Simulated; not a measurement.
# C4H9FOSi: results and run times by method

C4H9FOSi (SMILES F[SiH2]C1CCCO1) has 16 atoms, and is taken here as neutral and with spin multiplicity 1. A run at the CCSD(T)/def2-SVP level (147 basis functions) needed 29 s, on 4 threads of an Arm Neoverse V2. Every run below took under a minute.

Neighbour distances include: Si–F 1.64 Å, Si–C 1.89 Å, C–O 1.43 to 1.44 Å, C–C 1.53 Å. Single points, run with an electronic-structure code. Hardware for each run: 4 threads of an Arm Neoverse V2.

| Method | Basis | Energy (hartree) | Correlation energy (hartree) | Wall time | Notes |
| --- | --- | --- | --- | --- | --- |
| MP2 | def2-TZVPP (354 functions) | −621.42527 | −1.28398 | 8.1 s | 11 frozen orbitals |
| CCSD(T) | def2-SVP (147 functions) | −620.75978 | −1.11525 | 29 s | 11 frozen orbitals |

No ratio is drawn from the two times, since the runs differ in settings.

Another geometry was used too. Neighbour distances include: Si–F 1.61 Å, Si–C 1.90 Å, C–O 1.42 to 1.44 Å, C–C 1.53 Å. Single point, run with an electronic-structure code. Settings: def2-SVP (147 functions); no search from other starts. r²SCAN-D4 took 1.6 s on 4 threads of an Arm Neoverse V2. Result: energy −621.89357 hartree.

The CCSD(T)/def2-SVP run was launched with `dft run input.yaml --threads 4 --pin off --max-ram 7830MiB --events-out events.jsonl --progress --plain --runs-dir runs`.

Times are wall-clock times, each measured once on a shared host, where other jobs can slow it. The times of the program are those of a development build of December 2026. Unless noted, its times include a search for a lower state from other starts. Results belong to these settings; their convergence is not shown here.
